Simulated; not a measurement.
# CH3FGaN at 3 levels of theory: results, times and hardware

CH3FGaN (SMILES F[CH]1[NH][GaH]1) has 7 atoms, and is taken here as neutral and with spin multiplicity 1. A geometry optimisation at the PBE0-D4/def2-SVPD level (125 basis functions) took 25 s, on 1 thread of an AMD EPYC 9R45 (Zen 5). Every run below took under five minutes.

Neighbour distances at the start include: Ga–N 1.86 Å, Ga–C 1.98 Å, C–F 1.42 Å, C–N 1.42 Å. Geometry optimisations, computed with an electronic-structure code. Settings: def2-SVPD (125 functions).
- PBE-D4: 48 s on 1 thread of an Intel Xeon at 2.5 GHz (Skylake/Cascade Lake); energy −2118.42929 hartree, dipole 2.37 D
- HF: 2.3 min on 1 thread of an Intel Xeon at 2.5 GHz (Skylake/Cascade Lake); energy −2116.28297 hartree, dipole 3.15 D
- PBE0-D4: 25 s on 1 thread of an AMD EPYC 9R45 (Zen 5); energy −2118.46393 hartree, dipole 2.58 D

No ratio to PBE-D4 is drawn for PBE0-D4, since the runs differ in hardware.

The PBE0-D4 run was launched with `dft run input.yaml --threads 1 --pin off --max-ram 2560MiB --backend cpu --events-out ev --progress --plain --runs-dir out`.

Each time is the wall time of a single run on a shared host, where other jobs can slow it. The program was a development build of December 2026, and later builds may differ in speed. Unless noted, its times include a search for a lower state from other starts. Results belong to these settings; their convergence is not shown here.
